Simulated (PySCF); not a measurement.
C8H5NO3: results and run times by method

C8H5NO3 (SMILES O=c1[nH]c2ccccc2c(=O)o1) has 17 atoms, and is taken here as neutral and with spin multiplicity 1. An NMR calculation at the B3LYP/pcSseg-1 level (229 basis functions) took 52 s in PySCF, on 1 thread of an Intel Xeon Platinum 8259CL (Cascade Lake). Every run below took under five minutes.

Neighbour distances include: C–O 1.20 to 1.38 Å, C–N 1.37 to 1.38 Å, C–C 1.38 to 1.46 Å, N–H 1.01 Å. NMR calculations, run with PySCF 2.14.0 (with in-house routines). Settings: pcSseg-1 (229 functions); density fitting. Each run used 1 thread of an Intel Xeon Platinum 8259CL (Cascade Lake).

Method  Mean C shielding (ppm)  Mean H shielding (ppm)  HOMO–LUMO gap (eV)  Wall time  Notes
PBE     47.2                    24.33                   3.46                1.7 min
B3LYP   43.2                    24.48                   4.92                52 s
PBE0    49.0                    24.23                   5.30                95 s       also fields on a grid

With matching settings and hardware, B3LYP took about 0.49 times as long as PBE. A ratio under one can come from fewer iterations or a quieter host. No ratio to PBE is drawn for PBE0, since the runs differ in settings.

Times are wall-clock times, each measured once on a host shared with other jobs, which makes it rough. Results belong to these settings; their convergence is not shown here.
